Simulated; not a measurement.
# What PBE and PBE0 cost for Sn4

Sn4 has 4 atoms, and is taken here as neutral and with spin multiplicity 1. A run at the PBE0-D4/def2-TZVP level (200 basis functions) took 3.6 s, on 4 threads of an Arm Neoverse V2. Every run below took under ten seconds.

Neighbour distances: Sn–Sn 2.91 to 2.93 Å. Single points, run with an electronic-structure code. Settings: def2-TZVP (200 functions); no search from other starts; core potential. Hardware for each run: 4 threads of an Arm Neoverse V2.
- PBE-D4 (started from an earlier run): 2.0 s; energy −857.34229 hartree, HOMO–LUMO gap 0.98 eV
- r²SCAN-D4 (started from an earlier run): 4.6 s; energy −857.64532 hartree, HOMO–LUMO gap 1.16 eV
- PBE0-D4: 3.6 s; energy −857.35461 hartree, HOMO–LUMO gap 2.20 eV

No ratio to PBE-D4 is drawn for r²SCAN-D4 or PBE0-D4, because of different settings or a start from an earlier run.

The PBE0-D4 run was launched with `dft run in.yaml --threads 4 --pin off --events-out ev --progress --plain --max-ram 4787MiB`.

Times are wall-clock times, each measured once on a shared host, where other jobs can slow it. The program was a development build of December 2026, and later builds may differ in speed. Results belong to these settings; their convergence is not shown here.
